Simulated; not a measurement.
# CH4AuInO at 3 levels of theory: results, times and hardware

CH4AuInO has 8 atoms, and is taken here as neutral and with spin multiplicity 1. A run at the CCSD(T)/def2-SVP level (106 basis functions) needed 22 s, on 2 threads of an Intel Xeon at 2.7 GHz.

Neighbour distances include: Au–In 2.96 Å, Au–O 2.15 Å, In–O 2.15 Å, C–O 1.40 Å. Single points, run with an electronic-structure code. Settings: core potential. Each run used 2 threads of an Intel Xeon at 2.7 GHz.
- PBE0 (def2-TZVPD, 212 functions; also forces): 9.0 s; energy −441.57283 hartree, HOMO–LUMO gap 4.99 eV, dipole 3.99 D
- MP2 (def2-TZVPP, 224 functions; 6 frozen orbitals): 7.8 s; energy −440.49433 hartree, correlation energy −1.35132 hartree
- CCSD(T) (def2-SVP, 106 functions; 6 frozen orbitals): 22 s; energy −439.81692 hartree, correlation energy −0.82194 hartree

No ratio to PBE0/def2-TZVPD is drawn for MP2/def2-TZVPP or CCSD(T)/def2-SVP, since the runs differ in settings.

The CCSD(T)/def2-SVP run was launched with `dft run input.yaml --threads 2 --pin off --max-ram 4350MiB --events-out events.jsonl --progress --plain --runs-dir runs`.

Times are wall-clock times, each measured once on a host shared with other jobs, which makes it rough. The program was a development build of December 2026, and later builds may differ in speed. Unless noted, its times include a search for a lower state from other starts. Results belong to these settings; their convergence is not shown here.
